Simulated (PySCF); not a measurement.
# Timings for C4H3F: CAM-B3LYP and PBE0

C4H3F (SMILES C#C.C#CF) has 8 atoms, and is taken here as neutral and with spin multiplicity 1. An NMR calculation at the PBE0/pcSseg-2 level (222 basis functions) needed 47 s in PySCF, on 1 thread of an Arm Neoverse N1. Every run below took under a minute.

Neighbour distances: C–F 1.27 Å, C–C 1.20 to 1.21 Å, C–H 1.07 Å. No bond of normal length joins C2HF and C2H2, which come within 2.66 Å. TDDFT calculation with polarisability, run with PySCF 2.14.0 (with in-house routines). Settings: def2-SVPD (127 functions); density fitting. CAM-B3LYP (6 singlets and 2 triplets) took 22 s on 1 thread of an Arm Neoverse N1. Result: lowest singlet excitation 6.55 eV, HOMO–LUMO gap 10.66 eV.

The geometry is the same as above. NMR calculation with field gradients, run with PySCF 2.14.0 (with in-house routines). Settings: pcSseg-2 (222 functions); density fitting. PBE0 took 47 s on 1 thread of an Arm Neoverse N1. Result: mean C shielding 116.6 ppm, mean H shielding 29.51 ppm, HOMO–LUMO gap 8.32 eV.

Times are wall-clock times, each measured once on a host shared with other jobs, which makes it rough. The results hold for the settings shown, and need not be converged.
